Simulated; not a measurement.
# Timings for Al3H9O9: PBE, PBE0 and more

Al3H9O9 has 21 atoms, and is taken here with a charge of +1 and with spin multiplicity 2. A run at the PBE0-D4/def2-TZVP level (444 basis functions) finished in 10 s, on one NVIDIA H100 GPU and 2 threads of an AMD EPYC 7R13 (Zen 3). Every run below took under a minute.

Neighbour distances: Al–Al 2.76 Å, Al–O 1.71 to 1.95 Å, O–H 0.96 to 0.97 Å. Single points, computed with an electronic-structure code. Settings: def2-TZVP (444 functions); unrestricted; no search from other starts; density fitting. Each one ran with one NVIDIA H100 GPU and 2 threads of an AMD EPYC 7R13 (Zen 3).
- PBE-D4 (started from an earlier run): 6.5 s; energy −1409.28659 hartree
- B97M-V (started from an earlier run): 9.5 s; energy −1410.00802 hartree
- PBE0-D4: 10 s; energy −1409.31623 hartree

No ratio to PBE-D4 is drawn for B97M-V or PBE0-D4, because of different settings or a start from an earlier run.

The PBE0-D4 run was launched with `dft run in.yaml --threads 2 --pin off --events-out ev --progress --plain --max-ram 22528MiB --backend cuda --devices 0, --max-vram 18GiB`.

Times are wall-clock times, each measured once on a host shared with other jobs, which makes it rough. Other jobs may have used the GPU too. The program was a development build of December 2026, and later builds may differ in speed. Results belong to these settings; their convergence is not shown here.
